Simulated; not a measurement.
# LiC64 at 4 levels of theory: results, times and hardware

The system is a supercell of composition LiC64 with a charge of +1 per cell. A run at the HSE06 level (65 atoms, 1×1×1 shifted k mesh) needed 42 s, on one NVIDIA H100 GPU and 2 threads of an AMD EPYC 7R13 (Zen 3). Every run below took under a minute.

Cell: 65 atoms, edges of 7.108 Å, angles of 90°, 5.52 Å³ per atom. Single points with forces, populations and analysis of states, computed with an electronic-structure code. Settings: a 1×1×1 shifted k mesh; no spin polarisation; symmetry off. Hardware for each run: one NVIDIA H100 GPU and 2 threads of an AMD EPYC 7R13 (Zen 3).
- LDA (plane waves to 420 eV with PAW): 3.4 s; gap 5.46 eV, largest force 0.061 eV/Å
- PBE (plane waves to 420 eV with PAW): 4.0 s; gap 5.51 eV, largest force 0.035 eV/Å
- r²SCAN (plane waves to 500 eV with PAW): 5.0 s; gap 5.83 eV, largest force 0.068 eV/Å
- HSE06 (plane waves to 420 eV with PAW): 42 s; largest force 0.120 eV/Å

No ratio to PBE is drawn for r²SCAN or HSE06, because of different settings or a GPU on a shared host. At one k point in this cell, the results of HSE06 may be off.

The HSE06 run was launched with `dft run in.yaml --threads 2 --pin off --max-ram 30400MiB --runs-dir r --events-out ev --progress --plain --backend cuda --devices 0, --max-vram 18GiB`.

Times are wall-clock times, each measured once on a shared host, where other jobs can slow it. Other jobs may have used the GPU too. The times of the program are those of a development build of December 2026. Gaps lie between the cell's highest filled and lowest empty level on the k mesh. The 1×1×1 mesh is coarse, and a denser one would cost more. Results belong to these settings; their convergence is not shown here.
